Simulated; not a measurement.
# What PBE and CCSD(T) cost for AlSiH4S

AlSiH4S has 7 atoms, and is taken here with a charge of +1 and with spin multiplicity 1. A run at the CCSD(T)/def2-TZVPP level (182 basis functions) finished in 29 s, on 2 threads of an Intel Xeon Platinum 8259CL (Cascade Lake). Every run below took under a minute.

Neighbour distances: Si–S 2.14 Å, Al–Si 2.62 Å, S–H 1.35 to 1.36 Å, Al–H 1.57 to 1.59 Å. Single points, computed with an electronic-structure code. Settings: def2-TZVPP (182 functions). Hardware for each run: 2 threads of an Intel Xeon Platinum 8259CL (Cascade Lake).

| Method | Energy (hartree) | Correlation energy (hartree) | HOMO–LUMO gap (eV) | Wall time | Notes |
| --- | --- | --- | --- | --- | --- |
| PBE-D4 | −931.74788 | – | – | 3.3 s |  |
| r²SCAN-D4 | −932.11419 | – | – | 6.0 s |  |
| B3LYP-D4 | −932.27443 | – | – | 4.7 s |  |
| PBE0-D4 | −931.82698 | – | 3.35 | 4.6 s |  |
| ωB97M-V | −932.13128 | – | – | 13 s |  |
| CCSD(T) | −930.83764 | −0.42642 | – | 29 s | 15 frozen orbitals |

On like hardware and at like settings, r²SCAN-D4 took about 1.8 times as long as PBE-D4, ωB97M-V about 4.0 times and CCSD(T) about 8.7 times.

The CCSD(T) run was launched with `dft run in.yaml --threads 2 --pin off --events-out ev --progress --plain --max-ram 4352MiB`.

Each time is the wall time of a single run on a host shared with other jobs, which makes it rough. The times of the program are those of a development build of December 2026. Unless noted, its times include a search for a lower state from other starts. Results belong to these settings; their convergence is not shown here.
